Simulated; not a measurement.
# Timings for SiN2H5Br: r²SCAN and PBE0

SiN2H5Br (SMILES N[SiH](N)Br) has 9 atoms, and is taken here as neutral and with spin multiplicity 3, which need not be its ground state. A run at the PBE0/def2-TZVPD level (219 basis functions) finished in 1.7 min, on 1 thread of an Arm Neoverse V1. Every run below took under five minutes.

Neighbour distances: Si–Br 2.28 Å, Si–N 1.71 Å, Si–H 1.48 Å, N–H 1.01 Å. Single point, run with an electronic-structure code. Settings: def2-TZVPD (219 functions); unrestricted. PBE0 took 1.7 min on 1 thread of an Arm Neoverse V1. Result: energy −2975.56490 hartree.

Another geometry was used too. Neighbour distances: Si–Br 2.24 Å, Si–N 1.71 Å, Si–H 1.45 Å, N–H 1.00 to 1.01 Å. Single point, computed with an electronic-structure code. Settings: def2-SVP (103 functions); unrestricted; no search from other starts. r²SCAN-D4 took 9.6 s on 1 thread of an Arm Neoverse V1. Result: energy −2975.43664 hartree.

The PBE0/def2-TZVPD run was launched with `dft run input.yaml --threads 1 --pin off --max-ram 2610MiB --events-out events.jsonl --progress --plain --runs-dir runs`.

Each time is the wall time of a single run on a host shared with other jobs, which makes it rough. The program was a development build of December 2026, and later builds may differ in speed. Unless noted, its times include a search for a lower state from other starts. Results belong to these settings; their convergence is not shown here.
